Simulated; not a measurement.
What PBE and CCSD(T) cost for TaSi2

TaSi2 has 3 atoms, and is taken here with a charge of +1 and with spin multiplicity 1. A run at the CCSD(T)/def2-TZVPP level (140 basis functions) needed 9.5 s, on 4 threads of an Arm Neoverse V1, building on an earlier run.

Neighbour distances: Ta–Si 2.38 to 2.40 Å, Si–Si 2.41 Å. Single points, run with an electronic-structure code. Settings: no search from other starts; core potential; started from an earlier run. Each run used 4 threads of an Arm Neoverse V1.

Method      Basis                       Energy (hartree)  Correlation energy (hartree)  HOMO–LUMO gap (eV)  Wall time  Notes
PBE-D4      def2-TZVP (114 functions)   −635.34414        –                             –                   2.6 s
r²SCAN-D4   def2-TZVP (114 functions)   −635.55373        –                             0.05                12 s
B3LYP-D4    def2-TZVP (114 functions)   −635.64756        –                             1.37                3.9 s
LC-ωPBE     def2-TZVP (114 functions)   −635.34906        –                             6.60                3.5 s
r²SCANh-D4  def2-TZVP (114 functions)   −635.52630        –                             0.79                6.5 s
PBE-QIDH    def2-TZVP (114 functions)   −635.04117        –                             –                   2.9 s      10 frozen orbitals
MP2         def2-TZVP (114 functions)   −634.37774        −0.54052                      –                   1.1 s      10 frozen orbitals
CCSD(T)     def2-TZVPP (140 functions)  −634.46220        −0.62374                      –                   9.5 s      10 frozen orbitals

No ratio to PBE-D4/def2-TZVP is drawn for the higher levels, because of different settings or a start from an earlier run.

The CCSD(T)/def2-TZVPP run was launched with:
    dft run in.yaml --threads 4 --pin off --events-out ev --progress --plain --max-ram 3916MiB

Times are wall-clock times, each measured once on a host shared with other jobs, which makes it rough. The program was a development build of December 2026, and later builds may differ in speed. Results belong to these settings; their convergence is not shown here.
